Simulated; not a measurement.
# What HF and r²SCAN cost for BGeH2ClF

BGeH2ClF has 6 atoms, and is taken here with a charge of +1 and with spin multiplicity 1. A run at the r²SCAN-D4/def2-SVP level (88 basis functions) took 1.5 s, on 2 threads of an Intel Xeon Platinum 8259CL (Cascade Lake).

Neighbour distances: Ge–Cl 2.04 Å, B–F 1.36 Å, B–H 1.16 to 1.17 Å. No bond of normal length joins BH2F and GeCl, which come within 2.37 Å. Single points, run with an electronic-structure code. Each run used 2 threads of an Intel Xeon Platinum 8259CL (Cascade Lake).

| Method | Basis | Energy (hartree) | HOMO–LUMO gap (eV) | Wall time | Notes |
| --- | --- | --- | --- | --- | --- |
| r²SCAN-D4 | def2-SVP (88 functions) | −2662.26798 | 3.34 | 1.5 s | no search from other starts |
| HF | STO-3G (39 functions) | −2629.76930 | – | 0.30 s |  |

No ratio is drawn from the two times, since the runs differ in settings.

The r²SCAN-D4/def2-SVP run was launched with `dft run input.yaml --threads 2 --pin off --max-ram 4350MiB --events-out events.jsonl --progress --plain --runs-dir runs`.

Times are wall-clock times, each measured once on a shared host, where other jobs can slow it. The program was a development build of December 2026, and later builds may differ in speed. Unless noted, its times include a search for a lower state from other starts. The results hold for the settings shown, and need not be converged.
